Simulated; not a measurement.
# Timings for Ge62P: PBEsol and r²SCAN

The system is a supercell of composition Ge62P. A relaxation of the atoms and part of the cell at the r²SCAN level (63 atoms, 2×2×2 k mesh) took 17 min, on 8 threads of an Intel Xeon Platinum 8375C (Ice Lake).

Starting cell: 63 atoms, edges of 11.349 Å, angles of 90°, 23.20 Å³ per atom. Relaxation of the atoms and part of the cell, run with an electronic-structure code. Settings: plane waves to 500 eV with PAW; a 2×2×2 k mesh; no spin polarisation. r²SCAN took 17 min on 8 threads of an Intel Xeon Platinum 8375C (Ice Lake). Result: relaxed volume 22.83 Å³/atom, no gap.

Another structure of this composition, at the start: 63 atoms, edges of 11.351 Å, angles of 90°, 23.22 Å³ per atom. Relaxation of the atoms and part of the cell, run with an electronic-structure code. Settings: plane waves to 420 eV with PAW; a 2×2×2 k mesh; no spin polarisation. PBEsol took 9.5 min on 8 threads of an Intel Xeon Platinum 8375C (Ice Lake). Result: relaxed volume 22.69 Å³/atom, no gap.

The r²SCAN run was launched with `dft run input.yaml --threads 8 --pin off --max-ram 24576MiB --backend cpu --events-out ev --progress --plain --runs-dir out`.

Each time is the wall time of a single run on a host shared with other jobs, which makes it rough. The times of the program are those of a development build of December 2026. Results belong to these settings; their convergence is not shown here.
